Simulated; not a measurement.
# How long does CCSDT(Q) take for CGeO?

CGeO has 3 atoms, and is taken here with a charge of +1 and with spin multiplicity 4, which need not be its ground state. A run at the CCSDT(Q)/cc-pVDZ level (55 basis functions) took 36 s, on 1 thread of an Arm Neoverse V2.

Neighbour distances: Ge–C 1.92 Å, C–O 1.15 Å. Single points, run with an electronic-structure code.

| Method | Basis | Energy (hartree) | Correlation energy (hartree) | Wall time | Hardware | Notes |
| --- | --- | --- | --- | --- | --- | --- |
| PBE | cc-pVDZ (55 functions) | −2189.41334 | – | 1.2 s | 1 thread, Arm Neoverse V2 | unrestricted |
| r²SCAN | cc-pVDZ (55 functions) | −2189.78073 | – | 3.2 s | 1 thread, Arm Neoverse V2 | unrestricted |
| HF | cc-pVDZ (55 functions) | −2187.68302 | – | 1.5 s | 1 thread, Arm Neoverse V2 | unrestricted |
| B3LYP | cc-pVDZ (55 functions) | −2189.88012 | – | 1.8 s | 1 thread, Arm Neoverse V2 | unrestricted |
| PBE0 | cc-pVDZ (55 functions) | −2189.45669 | – | 2.0 s | 1 thread, Arm Neoverse V2 | unrestricted |
| ωB97M-V | cc-pVDZ (55 functions) | −2189.70019 | – | 8.0 s | 1 thread, Arm Neoverse V2 | unrestricted |
| B2PLYP | cc-pVDZ (55 functions) | −2189.33635 | – | 2.6 s | 1 thread, Arm Neoverse V2 | 16 frozen orbitals; unrestricted |
| RPA@PBE | cc-pVDZ (55 functions) | −2188.16216 | −0.53700 | 2.8 s | 1 thread, Arm Neoverse V2 | 16 frozen orbitals; unrestricted |
| SC-NEVPT2(7,5) | 6-31G (47 functions) | −2187.53101 | – | 2.4 s | 1 thread, Arm Neoverse V2 | frozen core; restricted open-shell |
| CCSD(T) | cc-pVDZ (55 functions) | −2188.03796 | −0.35494 | 8.5 s | 1 thread, Arm Neoverse V2 | 16 frozen orbitals; unrestricted |
| CCSD(T) | def2-TZVPP (110 functions) | −2188.17922 | −0.43077 | 13 s | 1 × NVIDIA H100 + 2 threads, AMD EPYC 7R13 (Zen 3) | 16 frozen orbitals; restricted open-shell |
| CCSDT(Q) | cc-pVDZ (55 functions) | −2188.04106 | −0.35803 | 36 s | 1 thread, Arm Neoverse V2 | 16 frozen orbitals; unrestricted |

No ratio to PBE/cc-pVDZ is drawn for the higher levels, because of different hardware or settings or searches for a lower state. CCSDT(Q)/cc-pVDZ lies 3.10 millihartree below CCSD(T)/cc-pVDZ.

The CCSDT(Q)/cc-pVDZ run was launched with `dft run in.yaml --threads 1 --pin off --events-out ev --progress --plain --max-ram 2393MiB`.

Times are wall-clock times, each measured once on a shared host, where other jobs can slow it. Other jobs may have used the GPU too. The program was a development build of December 2026, and later builds may differ in speed. Unless noted, its times include a search for a lower state from other starts. The results hold for the settings shown, and need not be converged.
